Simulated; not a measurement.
# Timings for C3H2F4O2: HF and r²SCAN

C3H2F4O2 (SMILES FC1OC1OC(F)(F)F) has 11 atoms, and is taken here as neutral and with spin multiplicity 1. A run at the r²SCAN-D4/def2-SVP level (136 basis functions) needed 0.82 s, on 4 threads of an Intel Xeon 6975P-C (Granite Rapids). Every run below took under ten seconds.

Neighbour distances: C–F 1.32 to 1.34 Å, C–O 1.34 to 1.40 Å, C–C 1.46 Å, C–H 1.08 to 1.09 Å. Single points, run with an electronic-structure code. Each run used 4 threads of an Intel Xeon 6975P-C (Granite Rapids).
- r²SCAN-D4 (def2-SVP, 136 functions; no search from other starts): 0.82 s; energy −664.50119 hartree
- HF (STO-3G, 47 functions): 0.14 s; energy −653.19160 hartree

No ratio is drawn from the two times, since the runs differ in settings.

The r²SCAN-D4/def2-SVP run was launched with `dft run input.yaml --threads 4 --pin off --max-ram 7830MiB --events-out events.jsonl --progress --plain --runs-dir runs`.

Each time is the wall time of a single run on a host shared with other jobs, which makes it rough. The times of the program are those of a development build of December 2026. Unless noted, its times include a search for a lower state from other starts. Results belong to these settings; their convergence is not shown here.
